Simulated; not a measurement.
# MgSe2: results and run times by method

MgSe2 has 3 atoms, and is taken here with a charge of −1 and with spin multiplicity 2. A run at the CCSD(T)/def2-SVPD level (103 basis functions) took 35 s, on 4 threads of an Arm Neoverse V1, building on an earlier run.

Neighbour distances: Se–Se 2.27 Å, Mg–Se 2.99 Å. Single points, computed with an electronic-structure code. Settings: unrestricted; no search from other starts; started from an earlier run. Each one ran with 4 threads of an Arm Neoverse V1.

| Method | Basis | Energy (hartree) | Correlation energy (hartree) | Wall time | Notes |
| --- | --- | --- | --- | --- | --- |
| PBE-D4 | def2-TZVPD (149 functions) | −5002.44693 | – | 3.5 s | also forces |
| r²SCAN-D4 | def2-TZVPD (149 functions) | −5003.22959 | – | 9.5 s |  |
| LC-ωPBE | def2-TZVPD (149 functions) | −5002.52491 | – | 9.5 s |  |
| PBE0-D4 | def2-TZVPD (149 functions) | −5002.61016 | – | 11 s |  |
| B2PLYP | def2-TZVPD (149 functions) | −5002.45516 | – | 9.0 s | 19 frozen orbitals |
| CCSD(T) | def2-SVPD (103 functions) | −4999.24880 | −0.53635 | 35 s | 19 frozen orbitals |

No ratio to PBE-D4/def2-TZVPD is drawn for the higher levels, since the runs differ in settings. The highest filled level lies above zero in at least one run, where the extra charge is then held only by the finite basis. ⟨S²⟩ of the unrestricted determinant reaches 0.99, against 0.75 for a pure spin state.

The CCSD(T)/def2-SVPD run was launched with `dft run in.yaml --threads 4 --pin off --events-out ev --progress --plain --max-ram 3916MiB`.

Each time is the wall time of a single run on a shared host, where other jobs can slow it. The times of the program are those of a development build of December 2026. Results belong to these settings; their convergence is not shown here.
